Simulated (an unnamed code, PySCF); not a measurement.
# What PBE and CCSD(T) cost for SiHTeCl3

SiHTeCl3 (SMILES Cl[Si](Cl)(Cl)[TeH]) has 6 atoms, and is taken here as neutral and with spin multiplicity 1. A run at the CCSD(T)/def2-SVP level (103 basis functions) finished in 18 s in the unnamed code, on 1 thread of an Arm Neoverse V2.

Neighbour distances: Si–Te 2.47 Å, Si–Cl 2.04 Å, Te–H 1.66 Å. The geometry need not be a minimum. Single points, computed with the unnamed code. Settings: core potential.

| Method | Basis | Energy (hartree) | Correlation energy (hartree) | HOMO–LUMO gap (eV) | Dipole (D) | Wall time | Hardware | Notes |
| --- | --- | --- | --- | --- | --- | --- | --- | --- |
| PBE | def2-SVP (103 functions) | −1937.63015 | – | – | 1.12 | 3.6 s | 1 thread, Arm Neoverse V2 | also forces |
| r²SCAN | def2-TZVP (204 functions) | −1938.94370 | – | 4.18 | 1.17 | 85 s | 1 thread, Arm Neoverse V1 | also forces |
| HF | def2-SVP (103 functions) | −1934.64954 | – | 11.34 | 1.31 | 9.0 s | 1 thread, Arm Neoverse V1 | also forces |
| B3LYP | def2-SVPD (148 functions) | −1938.51866 | – | 5.01 | 1.38 | 43 s | 1 thread, Arm Neoverse V1 | also forces |
| PBE0 | def2-SVP (103 functions) | −1937.79360 | – | 5.66 | 1.25 | 21 s | 1 thread, Arm Neoverse V1 | also forces |
| MP2 | def2-SVP (103 functions) | −1935.25561 | −0.60609 | – | – | 7.2 s | 1 thread, Arm Neoverse V2 | 24 frozen orbitals; also forces |
| CCSD(T) | def2-SVP (103 functions) | −1935.32098 | −0.67146 | – | – | 18 s | 1 thread, Arm Neoverse V2 | 24 frozen orbitals |

At the same numerical settings on the same kind of machine, MP2/def2-SVP took about 2.0 times as long as PBE/def2-SVP. No ratio to PBE/def2-SVP is drawn for the other higher levels, since the runs differ in hardware or settings. MP2/def2-SVP gives 90 % of the correlation energy of CCSD(T)/def2-SVP.

The geometry is the same as above. Single points, run with PySCF 2.14.0. Settings: def2-SVP (103 functions); core potential.

| Method | Energy (hartree) | Correlation energy (hartree) | HOMO–LUMO gap (eV) | Dipole (D) | Notes |
| --- | --- | --- | --- | --- | --- |
| TPSS | −1938.33345 | – | 3.97 | 1.21 | also forces |
| HF | −1934.64954 | – | 11.34 | 1.31 | also forces |
| PBE0 | −1937.79360 | – | 5.66 | 1.25 | also forces |
| MP2 | −1935.25563 | −0.60609 | – | – | 24 frozen orbitals |

The CCSD(T)/def2-SVP run was launched with `dft run run.yaml --threads 1 --pin off --max-ram 2610MiB --events-out events.jsonl --progress --plain --runs-dir runs`.

Each time is the wall time of a single run on a host shared with other jobs, which makes it rough. The unnamed code was a development build of December 2026, and later builds may differ in speed. Unless noted, its times include a search for a lower state from other starts. The results hold for the settings shown, and need not be converged.
